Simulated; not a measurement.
# Timings for K3NaFeCl6: PBE and r²SCAN

The system is a crystal of composition K3NaFeCl6. A relaxation of cell and atoms at the r²SCAN level (11 atoms, 4×4×4 k mesh) took 11 min, on 2 threads of an Arm Neoverse V1.

Starting cell: 11 atoms, space group C2/m, edges of 7.903, 7.903 and 6.996 Å, angles of 108.1°, 108.1° and 112°, 30.65 Å³ per atom. Relaxation of cell and atoms, run with an electronic-structure code. Further output: populations. Settings: plane waves to 500 eV with PAW; a 4×4×4 k mesh; spin-polarised. r²SCAN took 11 min on 2 threads of an Arm Neoverse V1. Result: relaxed volume 28.95 Å³/atom, gap 1.02 eV, net moment 4.00 μB.

Another cell: 11 atoms, space group C2/m, edges of 6.996, 7.650 and 7.903 Å, angles of 111.3°, 108.1° and 105.9°, 30.65 Å³ per atom. Single point with forces, stress, Bader charges, populations and fields on a grid, run with an electronic-structure code. Settings: plane waves to 420 eV with PAW; a 4×4×4 k mesh; spin-polarised. PBE took 94 s on 4 threads of an Arm Neoverse N1. Result: gap 0.23 eV, pressure −0.1 GPa, largest force 0.136 eV/Å, net moment 4.00 μB.

The r²SCAN run was launched with `dft run input.yaml --threads 2 --pin off --max-ram 5120MiB --backend cpu --events-out ev --progress --plain --runs-dir out`.

Times are wall-clock times, each measured once on a host shared with other jobs, which makes it rough. The times of the program are those of a development build of December 2026. With spin, its times can include a search for a lower state. Gaps are read on the k mesh, which can miss the band edges. Some runs may not have reached the lowest state. The results hold for the settings shown, and need not be converged.
